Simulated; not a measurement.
# Si2NH6: results and run times by method

Si2NH6 has 9 atoms, and is taken here with a charge of −1 and with spin multiplicity 1. A run at the CCSD(T)/def2-TZVPPD level (235 basis functions) needed 71 s, on 2 threads of an AMD EPYC 7B13 (Zen 3).

Neighbour distances: Si–Si 2.19 Å, Si–H 1.51 to 1.54 Å, N–H 1.02 Å. No bond of normal length joins NH3 and Si2H3, which come within 3.04 Å. Single points, run with an electronic-structure code. Settings: def2-TZVPPD (235 functions). Each run used 2 threads of an AMD EPYC 7B13 (Zen 3).
- PBE-D4: 2.4 s; energy −637.00950 hartree
- r²SCAN-D4: 4.2 s; energy −637.28370 hartree
- B3LYP-D4: 3.4 s; energy −637.43311 hartree
- PBE0-D4: 3.3 s; energy −637.06360 hartree, HOMO–LUMO gap 3.81 eV
- ωB97M-V: 10 s; energy −637.28585 hartree
- CCSD(T) (11 frozen orbitals): 71 s; energy −636.36829 hartree, correlation energy −0.57455 hartree

With matching settings and hardware, r²SCAN-D4 took about 1.7 times as long as PBE-D4, ωB97M-V about 4.2 times and CCSD(T) about 29 times.

The CCSD(T) run was launched with `dft run in.yaml --threads 2 --pin off --events-out ev --progress --plain --max-ram 4352MiB`.

Times are wall-clock times, each measured once on a shared host, where other jobs can slow it. The program was a development build of December 2026, and later builds may differ in speed. Unless noted, its times include a search for a lower state from other starts. The results hold for the settings shown, and need not be converged.
